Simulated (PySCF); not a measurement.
C3H10FGa: results and run times by method

C3H10FGa has 15 atoms, and is taken here as neutral and with spin multiplicity 1. A run at the CCSD(T)/def2-SVP level (138 basis functions) took 5.5 min in PySCF, on 2 threads of an Arm Neoverse V1. Every run below took under ten minutes.

Neighbour distances: Ga–C 1.97 to 2.00 Å, F–H 0.93 Å, C–H 1.09 to 1.10 Å. No bond of normal length joins C3H9Ga and HF, which come within 2.32 Å. Single points, computed with PySCF 2.14.0. Settings: density fitting. Each run used 2 threads of an Arm Neoverse V1.

Method     Basis                       Energy (hartree)  Correlation energy (hartree)  HOMO–LUMO gap (eV)  Dipole (D)  Wall time  Notes
PBE-D4     def2-TZVPP (312 functions)  −2144.58110       –                             5.33                1.41        52 s
SVWN5      def2-TZVPP (312 functions)  −2140.32448       –                             5.23                1.44        41 s
r²SCAN-D4  def2-TZVPP (312 functions)  −2145.01360       –                             6.03                1.43        1.9 min
B3LYP-D4   def2-TZVPP (312 functions)  −2145.21986       –                             6.91                1.44        43 s
PBE0-D4    def2-TZVPP (312 functions)  −2144.64651       –                             7.48                1.45        42 s
ωB97M-V    def2-TZVPP (312 functions)  −2144.92580       –                             11.31               1.44        3.2 min
B2PLYP     def2-TZVPP (312 functions)  −2144.60175       –                             –                   –           45 s       13 frozen orbitals
MP2        def2-TZVPP (312 functions)  −2143.26302       −1.05507                      –                   –           12 s       13 frozen orbitals
CCSD(T)    def2-SVP (138 functions)    −2142.63655       −0.93632                      –                   –           5.5 min    13 frozen orbitals

At the same numerical settings on the same kind of machine, ωB97M-V/def2-TZVPP took about 3.6 times as long as PBE-D4/def2-TZVPP, B2PLYP/def2-TZVPP about 0.86 times and MP2/def2-TZVPP about 0.24 times. A ratio under one can come from fewer iterations or a quieter host. No ratio to PBE-D4/def2-TZVPP is drawn for B3LYP-D4/def2-TZVPP or CCSD(T)/def2-SVP, because of different settings or possibly different loads on the hosts.

The CCSD(T)/def2-SVP run was launched with:
    python input.py

Each time is the wall time of a single run on a shared host, where other jobs can slow it. Results belong to these settings; their convergence is not shown here.
